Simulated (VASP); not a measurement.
# What PBE and r²SCAN cost for GdTeCl

The system is a slab of composition GdTeCl. A run at the r²SCAN level (3 atoms, 9×9×1 k mesh) finished in 93 min in VASP, with 1 MPI rank on an Intel Xeon.

Cell: 3 atoms, edges of 4.071, 4.071 and 32.000 Å, angles of 90°, 90° and 120°. Single points with forces, stress and populations, run with VASP 6.6.1. Settings: spin-polarised. Hardware for each run: 1 MPI rank on an Intel Xeon.
- PBE-D3(BJ)+U (plane waves to 520 eV with PAW (Cl, Gd, Te); 6×6×1 mesh; U = 6 eV on Gd): 9.8 min; gap 1.06 eV, largest force 0.025 eV/Å, net moment 7.00 μB
- r²SCAN (plane waves to 800 eV with PAW (Cl, Gd, Te); 9×9×1 mesh): 93 min; gap 1.33 eV, largest force 0.073 eV/Å, net moment 7.00 μB

No cost ratio is given, since the runs differ in settings. The time of r²SCAN includes a first step with PBE, which took 38 min.

Each step of the r²SCAN run was launched with `mpirun -np 1 vasp_std > vasp.out`.

Times are wall-clock times, each measured once on a host shared with other jobs, which makes it rough. Gaps lie between the cell's highest filled and lowest empty level on the k mesh. Results belong to these settings; their convergence is not shown here.
